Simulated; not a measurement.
# The cost of calculations on HgO2

HgO2 has 3 atoms, and is taken here as neutral and with spin multiplicity 1. A geometry optimisation at the PBE0-D4/def2-TZVP level (105 basis functions) finished in 51 s, on 4 threads of an Intel Xeon at 2.5 GHz. Every run below took under a minute.

Neighbour distances at the start: Hg–O 1.91 Å, O–O 1.45 Å. Geometry optimisation, computed with an electronic-structure code. Settings: def2-TZVP (105 functions); no search from other starts; core potential. PBE0-D4 took 51 s on 4 threads of an Intel Xeon at 2.5 GHz. Result: energy −303.68666 hartree, HOMO–LUMO gap 2.60 eV, dipole 0.16 D.

Neighbour distances at the start: Hg–O 1.98 Å, O–O 1.32 Å. Geometry optimisation, run with an electronic-structure code. Settings: def2-SVP (60 functions); core potential. PBE-D4 took 14 s on 2 threads of an Intel Xeon Platinum 8259CL (Cascade Lake). Result: energy −303.55910 hartree, dipole 0.50 D.

The PBE0-D4/def2-TZVP run was launched with `dft run in.yaml --threads 4 --pin off --events-out ev --progress --plain --max-ram 3916MiB`.

Each time is the wall time of a single run on a shared host, where other jobs can slow it. The program was a development build of December 2026, and later builds may differ in speed. Unless noted, its times include a search for a lower state from other starts. The results hold for the settings shown, and need not be converged.
